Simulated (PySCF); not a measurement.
# C4H7N3O2Si at 2 levels of theory: results, times and hardware

C4H7N3O2Si (SMILES COC(=O)c1ncn([SiH3])n1) has 17 atoms, and is taken here as neutral and with spin multiplicity 1. An NMR calculation at the PBE0/pcSseg-1 level (212 basis functions) took 37 s in PySCF, on 1 thread of an Arm Neoverse V1.

Neighbour distances include: Si–N 1.79 Å, C–O 1.20 to 1.42 Å, N–N 1.34 Å, C–N 1.31 to 1.36 Å. NMR calculations, run with PySCF 2.14.0 (with in-house routines). Settings: pcSseg-1 (212 functions); density fitting. Hardware for each run: 1 thread of an Arm Neoverse V1.

| Method | Mean C shielding (ppm) | Mean H shielding (ppm) | HOMO–LUMO gap (eV) | Wall time | Notes |
| --- | --- | --- | --- | --- | --- |
| KT3 | 58.4 | 26.41 | 4.46 | 58 s |  |
| PBE0 | 50.2 | 26.18 | 6.95 | 37 s | continuum solvent, cyclohexane |

No cost ratio is given, since the runs differ in settings.

Times are wall-clock times, each measured once on a shared host, where other jobs can slow it. The results hold for the settings shown, and need not be converged.
